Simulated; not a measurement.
# CH7B2Si: results and run times by method

CH7B2Si (SMILES BB(C)[SiH2+]) has 11 atoms, and is taken here with a charge of +1 and with spin multiplicity 1. A run at the r²SCAN-D4/def2-SVP level (95 basis functions) needed 0.74 s, on 2 threads of an Intel Xeon 6975P-C (Granite Rapids). Every run below took under ten seconds.

Neighbour distances include: B–Si 1.95 Å, B–C 1.58 Å, B–B 1.62 Å, Si–H 1.47 Å. Single points, computed with an electronic-structure code. Each one ran with 2 threads of an Intel Xeon 6975P-C (Granite Rapids).

| Method | Basis | Energy (hartree) | HOMO–LUMO gap (eV) | Wall time | Notes |
| --- | --- | --- | --- | --- | --- |
| r²SCAN-D4 | def2-SVP (95 functions) | −380.88107 | 2.98 | 0.74 s | no search from other starts |
| HF | STO-3G (31 functions) | −375.58823 | – | 0.10 s |  |

No cost ratio is given, since the runs differ in settings.

The r²SCAN-D4/def2-SVP run was launched with `dft run input.yaml --threads 2 --pin off --max-ram 4350MiB --events-out events.jsonl --progress --plain --runs-dir runs`.

Each time is the wall time of a single run on a shared host, where other jobs can slow it. The times of the program are those of a development build of December 2026. Unless noted, its times include a search for a lower state from other starts. The results hold for the settings shown, and need not be converged.
